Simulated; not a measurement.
# Timings for Hf32BiO62: PBEsol and HSE06

The system is a supercell of composition Hf32BiO62 with a charge of +2 per cell. A run at the HSE06 level (95 atoms, 1×1×1 shifted k mesh) finished in 1.7 min, on one NVIDIA GB200 GPU and 8 threads of an Arm Neoverse V2. Every run below took under five minutes.

Cell: 95 atoms, edges of 10.457, 10.035 and 10.083 Å, angles of 90°, 11.14 Å³ per atom. Single point with forces, populations and analysis of states, run with an electronic-structure code. Settings: plane waves to 420 eV with PAW; a 1×1×1 shifted k mesh; spin-polarised; symmetry off. HSE06 took 1.7 min on one NVIDIA GB200 GPU and 8 threads of an Arm Neoverse V2. Result: gap 1.48 eV, largest force 0.235 eV/Å, net moment 1.00 μB.

Another structure of this composition, at the start: 95 atoms, edges of 10.192, 10.353 and 10.541 Å, angles of 90°, 99.6° and 90°, 11.54 Å³ per atom. Relaxation of the atoms, computed with an electronic-structure code. Further output: populations. Settings: plane waves to 420 eV with PAW; a 1×1×1 shifted k mesh; spin-polarised; symmetry off. PBEsol took 26 s on one NVIDIA GB200 GPU and 8 threads of an Arm Neoverse V2. Result: gap 0.46 eV, net moment 1.00 μB.

The HSE06 run was launched with `dft run in.yaml --threads 8 --pin off --max-ram 118750MiB --runs-dir r --events-out ev --progress --plain --backend cuda --devices 0, --max-vram 170GiB`.

Each time is the wall time of a single run on a host shared with other jobs, which makes it rough. Other jobs may have used the GPU too. The times of the program are those of a development build of December 2026. With spin, its times can include a search for a lower state. Gaps lie between the cell's highest filled and lowest empty level on the k mesh. Results belong to these settings; their convergence is not shown here.
